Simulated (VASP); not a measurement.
# What PBE and r²SCAN cost for FeGe2

The system is a crystal of composition FeGe2. A relaxation of cell and atoms at the r²SCAN level (3 atoms, 12×12×12 k mesh) finished in 24 min in VASP, with 1 MPI rank on an Intel Xeon.

Starting cell: 3 atoms, space group Fm-3m, edges of 3.960 Å, angles of 60°, 14.63 Å³ per atom. Relaxations of cell and atoms, run with VASP 6.6.1. Settings: a 12×12×12 k mesh. Hardware for each run: 1 MPI rank on an Intel Xeon.

| Method | Basis | Relaxed volume (Å³/atom) | Gap (eV) | Net moment (μB) | Wall time | Notes |
| --- | --- | --- | --- | --- | --- | --- |
| PBE | PAW (Fe, Ge_d), 600 eV | 15.52 | none | 0.86 | 4.7 min | spin-polarised; also populations |
| r²SCAN | PAW (Fe, Ge_d), 660 eV | 14.75 | none | – | 24 min | no spin polarisation |

No cost ratio is given, since the runs differ in settings. The time of r²SCAN includes a first relaxation with PBE, which took 11 min.

Each step of the r²SCAN run was launched with `mpirun -np 1 vasp_std > vasp.out`.

Each time is the wall time of a single run on a shared host, where other jobs can slow it. Results belong to these settings; their convergence is not shown here.
